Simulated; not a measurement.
C3H5F2N: results and run times by method

C3H5F2N (SMILES CCN=C(F)F) has 11 atoms, and is taken here as neutral and with spin multiplicity 1. A run at the CCSD(T)/def2-TZVPP level (256 basis functions) needed 3.8 min, on 4 threads of an Arm Neoverse V1. Every run below took under five minutes.

Neighbour distances: C–F 1.31 to 1.32 Å, C–N 1.23 to 1.45 Å, C–C 1.52 Å, C–H 1.09 to 1.10 Å. Single points, run with an electronic-structure code. Each one ran with 4 threads of an Arm Neoverse V1.

Method     Basis                       Energy (hartree)  Correlation energy (hartree)  HOMO–LUMO gap (eV)  Dipole (D)  Wall time  Notes
BLYP-D4    def2-TZVPP (256 functions)  −371.83884        –                             6.20                –           1.9 s
revPBE-D4  def2-TZVPP (256 functions)  −371.81451        –                             6.26                –           1.9 s
B97M-V     def2-TZVPP (256 functions)  −371.82951        –                             7.14                –           8.0 s
r²SCAN-D4  def2-TZVPP (256 functions)  −371.72828        –                             6.85                1.61        4.3 s      also forces
HSE06-D4   def2-TZVPP (256 functions)  −371.50243        –                             8.12                –           2.9 s
PBE0-D4    def2-TZVPP (256 functions)  −371.52023        –                             8.92                –           2.5 s
ωB97X-V    def2-TZVPP (256 functions)  −371.79018        –                             13.73               –           7.0 s
PBE-QIDH   def2-TZVPP (256 functions)  −371.46259        –                             –                   –           5.5 s      6 frozen orbitals
MP2        def2-QZVPP (492 functions)  −371.28360        −1.28562                      –                   –           23 s       6 frozen orbitals
RPA@PBE    def2-TZVPP (256 functions)  −371.77048        −1.85886                      –                   –           5.5 s      6 frozen orbitals
CCSD(T)    def2-TZVPP (256 functions)  −371.24588        −1.26431                      –                   –           3.8 min    6 frozen orbitals

At the same numerical settings on the same kind of machine, PBE-QIDH/def2-TZVPP took about 2.9 times as long as BLYP-D4/def2-TZVPP, RPA@PBE/def2-TZVPP about 2.9 times and CCSD(T)/def2-TZVPP about 120 times. No ratio to BLYP-D4/def2-TZVPP is drawn for r²SCAN-D4/def2-TZVPP or MP2/def2-QZVPP, since the runs differ in settings.

The CCSD(T)/def2-TZVPP run was launched with:
    dft run in.yaml --threads 4 --pin off --events-out ev --progress --plain --max-ram 10444MiB

Each time is the wall time of a single run on a host shared with other jobs, which makes it rough. The program was a development build of December 2026, and later builds may differ in speed. Unless noted, its times include a search for a lower state from other starts. The results hold for the settings shown, and need not be converged.
